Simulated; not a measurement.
# What r²SCAN and CCSD(T) cost for SiPH4O

SiPH4O (SMILES [O-][SiH2]P) has 7 atoms, and is taken here with a charge of −1 and with spin multiplicity 1. A run at the CCSD(T)/def2-SVPD level (103 basis functions) took 4.5 s, on 2 threads of an Arm Neoverse V1. Every run below took under ten seconds.

Neighbour distances: Si–P 2.38 Å, Si–O 1.60 Å, P–H 1.44 to 1.45 Å, Si–H 1.53 to 1.54 Å. Single points, computed with an electronic-structure code. Each one ran with 2 threads of an Arm Neoverse V1.

| Method | Basis | Energy (hartree) | Correlation energy (hartree) | HOMO–LUMO gap (eV) | Wall time | Notes |
| --- | --- | --- | --- | --- | --- | --- |
| PBE0 | def2-TZVPD (162 functions) | −708.26716 | – | 5.53 | 2.8 s | also forces |
| MP2 | def2-TZVPPD (204 functions) | −707.51452 | −0.55039 | – | 2.8 s | 11 frozen orbitals |
| CCSD(T) | def2-SVPD (103 functions) | −707.16251 | −0.51011 | – | 4.5 s | 11 frozen orbitals |

No ratio to PBE0/def2-TZVPD is drawn for MP2/def2-TZVPPD or CCSD(T)/def2-SVPD, since the runs differ in settings.

Another geometry was used too. Neighbour distances: Si–P 2.32 Å, Si–O 1.53 Å, P–H 1.37 Å, Si–H 1.49 Å. Single point, computed with an electronic-structure code. Settings: def2-SVPD (103 functions); no search from other starts. r²SCAN-D4 took 1.6 s on 2 threads of an Arm Neoverse V1. Result: energy −708.20152 hartree.

The CCSD(T)/def2-SVPD run was launched with `dft run input.yaml --threads 2 --pin off --max-ram 4350MiB --events-out events.jsonl --progress --plain --runs-dir runs`.

Each time is the wall time of a single run on a host shared with other jobs, which makes it rough. The program was a development build of December 2026, and later builds may differ in speed. Unless noted, its times include a search for a lower state from other starts. The results hold for the settings shown, and need not be converged.
